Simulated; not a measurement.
# AlGeSiH3: results and run times by method

AlGeSiH3 has 6 atoms, and is taken here as neutral and with spin multiplicity 1. A run at the r²SCAN-D4/def2-SVP level (83 basis functions) needed 6.6 s, on 1 thread of an AMD EPYC (Zen 3). Every run below took under ten seconds.

Neighbour distances: Al–Ge 2.40 Å, Al–Si 2.39 Å, Ge–H 1.67 to 1.71 Å. No bond of normal length joins AlGeSiH2 and H, which come within 2.02 Å. Single points, run with an electronic-structure code. Hardware for each run: 1 thread of an AMD EPYC (Zen 3).

| Method | Basis | Energy (hartree) | Wall time | Notes |
| --- | --- | --- | --- | --- |
| r²SCAN-D4 | def2-SVP (83 functions) | −2610.09544 | 6.6 s | no search from other starts |
| HF | STO-3G (39 functions) | −2577.84075 | 1.4 s |  |

No ratio is drawn from the two times, since the runs differ in settings.

The r²SCAN-D4/def2-SVP run was launched with `dft run input.yaml --threads 1 --pin off --max-ram 2610MiB --events-out events.jsonl --progress --plain --runs-dir runs`.

Each time is the wall time of a single run on a host shared with other jobs, which makes it rough. The times of the program are those of a development build of December 2026. Unless noted, its times include a search for a lower state from other starts. The results hold for the settings shown, and need not be converged.
